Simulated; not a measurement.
# The cost of calculations on Al36N36O

The system is a supercell of composition Al36N36O. A run at the HSE06 level (73 atoms, 1×1×1 shifted k mesh) finished in 2.0 min, on 8 threads of an Arm Neoverse V1.

Cell: 73 atoms, edges of 9.389, 9.389 and 10.035 Å, angles of 90°, 90° and 120°, 10.49 Å³ per atom. Single points with forces, run with an electronic-structure code. Settings: a 1×1×1 shifted k mesh; no spin polarisation. Hardware for each run: 8 threads of an Arm Neoverse V1.

| Method | Basis | Gap (eV) | Largest force (eV/Å) | Wall time |
| --- | --- | --- | --- | --- |
| r²SCAN | PAW (an earlier set), 500 eV | 0.56 | 0.180 | 11 s |
| HSE06 | PAW (an earlier set), 420 eV | 1.44 | 0.798 | 2.0 min |

No ratio is drawn from the two times, since the runs differ in settings. At one k point in this cell, the results of HSE06 may be off.

The HSE06 run was launched with `dft run input.yaml --threads 8 --pin off --max-ram 19783MiB --backend cpu --events-out ev --progress --plain --runs-dir out`.

Each time is the wall time of a single run on a shared host, where other jobs can slow it. The program was a development build of December 2026, and later builds may differ in speed. Gaps lie between the cell's highest filled and lowest empty level on the k mesh. The 1×1×1 mesh is coarse, and a denser one would cost more. Results belong to these settings; their convergence is not shown here.
